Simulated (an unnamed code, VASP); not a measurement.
# KAuCl4: results and run times by method

The system is a periodic cell of composition KAuCl4. A run at the PBE0 level (24 atoms, 2×4×2 k mesh) took 4.4 min in the unnamed code, on 6 threads of an Intel Xeon 6975P-C (Granite Rapids).

Starting cell: 24 atoms, space group P2_1/c, edges of 8.619, 6.350 and 12.169 Å, angles of 90°, 95.7° and 90°, 27.61 Å³ per atom. Relaxations of cell and atoms, computed with the unnamed code. Settings: no spin polarisation.

| Method | Basis | k mesh | Relaxed volume (Å³/atom) | Gap (eV) | Wall time | Hardware |
| --- | --- | --- | --- | --- | --- | --- |
| PBE | PAW, 420 eV | 2×4×2 | 30.87 | 1.46 | 2.0 min | 4 threads, Arm Neoverse V1 |
| r²SCAN | PAW (an earlier set), 500 eV | 4×4×2 | 28.51 | 1.65 | 2.0 min | 6 threads, Intel Xeon 6975P-C (Granite Rapids) |

No cost ratio is given, since the runs differ in hardware and settings.

Another cell: 24 atoms, space group P2_1/c, edges of 8.764, 6.416 and 12.243 Å, angles of 90°, 96.3° and 90°, 28.51 Å³ per atom. Single point with forces, stress, DOS, Bader charges, populations and fields on a grid, computed with the unnamed code. Settings: plane waves to 420 eV with PAW (an earlier set); a 2×4×2 k mesh; no spin polarisation. PBE0 took 4.4 min on 6 threads of an Intel Xeon 6975P-C (Granite Rapids). Result: gap 3.40 eV, pressure 0.0 GPa, largest force 0.252 eV/Å.

Cell: 24 atoms, space group P2_1/c, edges of 8.619, 6.350 and 12.169 Å, angles of 90°, 95.7° and 90°, 27.61 Å³ per atom. Single point with forces, stress and field gradients, computed with VASP 6.6.1. Settings: plane waves to 440 eV with PAW (Au, Cl, K_sv); a 4×5×3 k mesh; no spin polarisation. r²SCAN result: gap 1.53 eV, pressure −0.2 GPa, largest force 0.202 eV/Å.

The PBE0 run was launched with `dft run input.yaml --threads 6 --pin off --max-ram 14336MiB --backend cpu --events-out ev --progress --plain --runs-dir out`.

Each time is the wall time of a single run on a shared host, where other jobs can slow it. The unnamed code was a development build of December 2026, and later builds may differ in speed. Gaps are read on the k mesh, which can miss the band edges. Results belong to these settings; their convergence is not shown here.
